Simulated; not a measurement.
# The cost of calculations on C24H14S6

C24H14S6 has 44 atoms, and is taken here with a charge of −1 and with spin multiplicity 2. A run at the PBE0-D4/def2-TZVP level (1050 basis functions) took 23 s, on one NVIDIA H100 GPU and 2 threads of an AMD EPYC 7R13 (Zen 3). Every run below took under a minute.

Neighbour distances: C–S 1.73 to 1.75 Å, C–C 1.38 to 1.45 Å, C–H 1.10 Å. Single points, computed with an electronic-structure code. Settings: def2-TZVP (1050 functions); unrestricted; no search from other starts; density fitting. Each one ran with one NVIDIA H100 GPU and 2 threads of an AMD EPYC 7R13 (Zen 3).

| Method | Energy (hartree) | Wall time | Notes |
| --- | --- | --- | --- |
| PBE-D4 | −3310.50535 | 12 s | started from an earlier run |
| PBE0-D4 | −3310.72503 | 23 s |  |

No cost ratio is given, since the runs differ in settings.

The PBE0-D4 run was launched with `dft run in.yaml --threads 2 --pin off --events-out ev --progress --plain --max-ram 32768MiB --backend cuda --devices 0, --max-vram 18GiB`.

Times are wall-clock times, each measured once on a shared host, where other jobs can slow it. Other jobs may have used the GPU too. The times of the program are those of a development build of December 2026. The results hold for the settings shown, and need not be converged.
